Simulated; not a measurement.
# What PBE and CCSD(T) cost for BSiH2OF

BSiH2OF has 6 atoms, and is taken here as neutral and with spin multiplicity 1. A run at the CCSD(T)/def2-TZVPP level (163 basis functions) needed 29 s, on 2 threads of an Intel Xeon Platinum 8175M (Skylake). Every run below took under a minute.

Neighbour distances: Si–O 2.03 Å, B–F 1.27 Å, B–O 1.21 Å, Si–H 1.52 Å. Single points, computed with an electronic-structure code. Settings: def2-TZVPP (163 functions). Hardware for each run: 2 threads of an Intel Xeon Platinum 8175M (Skylake).
- PBE-D4: 1.8 s; energy −490.36547 hartree
- r²SCAN-D4: 3.2 s; energy −490.60068 hartree
- B3LYP-D4: 2.7 s; energy −490.76212 hartree
- PBE0-D4: 2.2 s; energy −490.39059 hartree, HOMO–LUMO gap 3.84 eV
- ωB97M-V: 9.0 s; energy −490.65309 hartree
- CCSD(T) (8 frozen orbitals): 29 s; energy −489.93417 hartree, correlation energy −0.72891 hartree

With matching settings and hardware, r²SCAN-D4 took about 1.8 times as long as PBE-D4, ωB97M-V about 5.1 times and CCSD(T) about 16 times.

The CCSD(T) run was launched with `dft run in.yaml --threads 2 --pin off --events-out ev --progress --plain --max-ram 4352MiB`.

Times are wall-clock times, each measured once on a shared host, where other jobs can slow it. The program was a development build of December 2026, and later builds may differ in speed. Unless noted, its times include a search for a lower state from other starts. The results hold for the settings shown, and need not be converged.
